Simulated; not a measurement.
# What r²SCAN and CCSD(T) cost for NbN2H3Cl2

NbN2H3Cl2 has 8 atoms, and is taken here as neutral and with spin multiplicity 1. A run at the CCSD(T)/def2-SVP level (110 basis functions) needed 23 s, on 2 threads of an Arm Neoverse V2. Every run below took under a minute.

Neighbour distances include: Nb–Cl 2.31 Å, Nb–N 1.75 Å, N–N 1.32 Å, Nb–H 1.75 Å. Single points, computed with an electronic-structure code. Settings: core potential. Each one ran with 2 threads of an Arm Neoverse V2.

| Method | Basis | Energy (hartree) | Correlation energy (hartree) | Wall time | Notes |
| --- | --- | --- | --- | --- | --- |
| MP2 | def2-TZVPP (244 functions) | −1087.47216 | −1.28334 | 9.0 s | 12 frozen orbitals |
| CCSD(T) | def2-SVP (110 functions) | −1086.72195 | −0.99814 | 23 s | 12 frozen orbitals |

No cost ratio is given, since the runs differ in settings.

Another geometry was used too. Neighbour distances include: Nb–Cl 2.21 Å, Nb–N 1.78 Å, N–N 1.31 Å, Nb–H 1.66 Å. Single point, run with an electronic-structure code. Settings: def2-SVP (110 functions); no search from other starts; core potential. r²SCAN-D4 took 3.3 s on 2 threads of an Arm Neoverse V2. Result: energy −1088.34551 hartree, HOMO–LUMO gap 2.39 eV.

The CCSD(T)/def2-SVP run was launched with `dft run input.yaml --threads 2 --pin off --max-ram 5220MiB --events-out events.jsonl --progress --plain --runs-dir runs`.

Times are wall-clock times, each measured once on a shared host, where other jobs can slow it. The program was a development build of December 2026, and later builds may differ in speed. Unless noted, its times include a search for a lower state from other starts. The results hold for the settings shown, and need not be converged.
